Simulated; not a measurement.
How long does r²SCAN take for KSiPHS?

KSiPHS (SMILES [SiH]1[P]2[K-][S+]12) has 5 atoms, and is taken here as neutral and with spin multiplicity 2. A run at the r²SCAN-D4/def2-SVP level (83 basis functions) needed 14 s, on 1 thread of an Intel Xeon at 2.5 GHz (Skylake/Cascade Lake).

Neighbour distances include: K–S 2.97 Å, K–P 2.91 Å, P–S 2.04 Å, Si–S 2.36 Å. Single points, computed with an electronic-structure code. Settings: unrestricted. Hardware for each run: 1 thread of an Intel Xeon at 2.5 GHz (Skylake/Cascade Lake).

Method     Basis                    Energy (hartree)  Wall time  Notes
r²SCAN-D4  def2-SVP (83 functions)  −1629.07366       14 s       no search from other starts
HF         STO-3G (41 functions)    −1609.32743       6.0 s

No cost ratio is given, since the runs differ in settings. A busy host probably lengthened the run of HF/STO-3G.

The r²SCAN-D4/def2-SVP run was launched with:
    dft run input.yaml --threads 1 --pin off --max-ram 2610MiB --events-out events.jsonl --progress --plain --runs-dir runs

Each time is the wall time of a single run on a host shared with other jobs, which makes it rough. The times of the program are those of a development build of December 2026. Unless noted, its times include a search for a lower state from other starts. The results hold for the settings shown, and need not be converged.
